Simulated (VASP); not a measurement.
# The cost of calculations on Al10Si2C2N10

The system is an interface cell of composition Al10Si2C2N10. A run at the HSE06 level (24 atoms, 4×3×1 k mesh) took 14 min in VASP, with 4 MPI ranks on an AMD EPYC 9R14 (Zen 4).

Cell: 24 atoms, edges of 3.081, 4.357 and 18.587 Å, angles of 90°. Single points with forces and stress, computed with VASP 6.6.1. Settings: no spin polarisation.

| Method | Basis | k mesh | Gap (eV) | Largest force (eV/Å) | Wall time | Hardware | Notes |
| --- | --- | --- | --- | --- | --- | --- | --- |
| PBEsol | PAW (Al, C, N, Si), 520 eV | 6×4×1 | 1.77 | 0.011 | 2.5 min | 1 MPI rank, Intel Xeon Platinum 8488C (Sapphire Rapids) |  |
| r²SCAN | PAW (Al, C, N, Si), 580 eV | 4×3×1 | 2.36 | 0.048 | 4.6 min | 1 MPI rank, Intel Xeon Platinum 8488C (Sapphire Rapids) |  |
| HSE06 | PAW (Al, C, N, Si), 520 eV | 4×3×1 | 2.90 | 0.068 | 14 min | 4 MPI ranks, AMD EPYC 9R14 (Zen 4) | PRECFOCK = Fast; also fields on a grid |

No ratio to PBEsol is drawn for r²SCAN or HSE06, since the runs differ in hardware or settings. The times of r²SCAN and HSE06 include a first step with PBE, which took 85 s and 39 s.

Each step of the HSE06 run was launched with `mpirun -np 4 vasp_std > vasp.out`.

Each time is the wall time of a single run on a shared host, where other jobs can slow it. Gaps lie between the cell's highest filled and lowest empty level on the k mesh. Results belong to these settings; their convergence is not shown here.
